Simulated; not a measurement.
# CH2BI at 6 levels of theory: results, times and hardware

CH2BI has 5 atoms, and is taken here as neutral and with spin multiplicity 1. A run at the CCSD(T)/def2-TZVPP level (140 basis functions) took 25 s, on 2 threads of an Arm Neoverse V1.

Neighbour distances: B–I 2.05 Å, B–C 1.30 Å, I–H 1.66 Å, C–H 1.07 Å. Single points, run with an electronic-structure code. Settings: def2-TZVPP (140 functions); core potential. Hardware for each run: 2 threads of an Arm Neoverse V1.
- PBE-D4: 1.3 s; energy −361.61336 hartree
- r²SCAN-D4: 2.6 s; energy −361.78427 hartree
- B3LYP-D4: 1.7 s; energy −361.81792 hartree
- PBE0-D4: 1.6 s; energy −361.63741 hartree, HOMO–LUMO gap 3.40 eV
- ωB97M-V: 6.0 s; energy −361.65480 hartree
- CCSD(T) (6 frozen orbitals): 25 s; energy −360.98503 hartree, correlation energy −0.79023 hartree

On like hardware and at like settings, r²SCAN-D4 took about 2.0 times as long as PBE-D4, ωB97M-V about 4.6 times and CCSD(T) about 19 times.

The CCSD(T) run was launched with `dft run in.yaml --threads 2 --pin off --events-out ev --progress --plain --max-ram 4352MiB`.

Times are wall-clock times, each measured once on a host shared with other jobs, which makes it rough. The program was a development build of December 2026, and later builds may differ in speed. Unless noted, its times include a search for a lower state from other starts. Results belong to these settings; their convergence is not shown here.
